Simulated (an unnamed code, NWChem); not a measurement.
C2H6BCl: results and run times by method

C2H6BCl has 10 atoms, and is taken here with a charge of −1 and with spin multiplicity 2. A run at the PBE0/def2-TZVPD level (211 basis functions) needed 38 s in the unnamed code, on 1 thread of an Arm Neoverse V1.

Neighbour distances: B–Cl 1.78 Å, B–C 1.57 Å, C–H 1.10 to 1.11 Å. Single point, run with the unnamed code. Settings: def2-TZVPD (211 functions); unrestricted; no search from other starts. PBE0 took 38 s on 1 thread of an Arm Neoverse V1. Result: energy −564.66738 hartree.

Another geometry was used too. Neighbour distances: B–Cl 1.71 Å, B–C 1.58 Å, C–H 1.09 Å. Single point, computed with NWChem 7.3.0. Settings: pc-0 (52 functions); unrestricted; PW86PBE. Result: energy −564.58171 hartree.

The highest filled level lies above zero in at least one run, where the extra charge is then held only by the finite basis.

The PBE0/def2-TZVPD run was launched with:
    dft run input.yaml --threads 1 --pin off --max-ram 2610MiB --events-out events.jsonl --progress --plain --runs-dir runs

Times are wall-clock times, each measured once on a shared host, where other jobs can slow it. The unnamed code was a development build of December 2026, and later builds may differ in speed. The results hold for the settings shown, and need not be converged.
